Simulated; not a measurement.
# C5H6O3: results and run times by method

C5H6O3 (SMILES O=COC1CC=CO1) has 14 atoms, and is taken here as neutral and with spin multiplicity 1. A run at the r²SCAN-D4/def2-SVP level (142 basis functions) needed 1.9 s, on 4 threads of an Arm Neoverse V1. Every run below took under ten seconds.

Neighbour distances: C–O 1.19 to 1.43 Å, C–C 1.32 to 1.54 Å, C–H 1.07 to 1.10 Å. Single points, run with an electronic-structure code. Each one ran with 4 threads of an Arm Neoverse V1.
- r²SCAN-D4 (def2-SVP, 142 functions; no search from other starts): 1.9 s; energy −419.25102 hartree
- HF (STO-3G, 46 functions): 0.20 s; energy −412.01409 hartree

No ratio is drawn from the two times, since the runs differ in settings.

The r²SCAN-D4/def2-SVP run was launched with `dft run input.yaml --threads 4 --pin off --max-ram 7830MiB --events-out events.jsonl --progress --plain --runs-dir runs`.

Each time is the wall time of a single run on a shared host, where other jobs can slow it. The times of the program are those of a development build of December 2026. Unless noted, its times include a search for a lower state from other starts. Results belong to these settings; their convergence is not shown here.
